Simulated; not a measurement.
IrS2 at 4 levels of theory: results, times and hardware

The system is a periodic cell of composition IrS2. A run at the PBE0 level (24 atoms, 2×4×2 k mesh) needed 2.8 min, on 6 threads of an Intel Xeon 6975P-C (Granite Rapids).

Starting cell: 24 atoms, space group Pnma, edges of 19.963, 3.586 and 5.663 Å, angles of 90°, 16.89 Å³ per atom. Relaxations of cell and atoms, computed with an electronic-structure code. Further output: fields on a grid. Settings: no spin polarisation.

Method  Basis                         k mesh  Relaxed volume (Å³/atom)  Gap (eV)  Wall time  Hardware
LDA     PAW (an earlier set), 420 eV  2×10×6  16.17                     0.52      8.8 min    8 threads, Arm Neoverse N1
PBE     PAW (an earlier set), 420 eV  2×10×6  17.11                     0.53      10 min     8 threads, Arm Neoverse N1
r²SCAN  PAW (an earlier set), 500 eV  2×8×6   16.83                     0.66      3.8 min    8 threads, Intel Xeon 6975P-C (Granite Rapids)

No ratio to PBE is drawn for r²SCAN, since the runs differ in hardware and settings.

Another cell: 24 atoms, space group Pnma, edges of 19.949, 3.580 and 5.655 Å, angles of 90°, 16.83 Å³ per atom. Single point with forces, stress, DOS, Bader charges, populations and fields on a grid, computed with an electronic-structure code. Settings: plane waves to 420 eV with PAW (an earlier set); a 2×4×2 k mesh; no spin polarisation. PBE0 took 2.8 min on 6 threads of an Intel Xeon 6975P-C (Granite Rapids). Result: gap 1.88 eV, pressure −3.0 GPa, largest force 0.469 eV/Å.

The PBE0 run was launched with:
    dft run input.yaml --threads 6 --pin off --max-ram 14336MiB --backend cpu --events-out ev --progress --plain --runs-dir out

Each time is the wall time of a single run on a host shared with other jobs, which makes it rough. The times of the program are those of a development build of December 2026. Gaps are read on the k mesh, which can miss the band edges. Results belong to these settings; their convergence is not shown here.
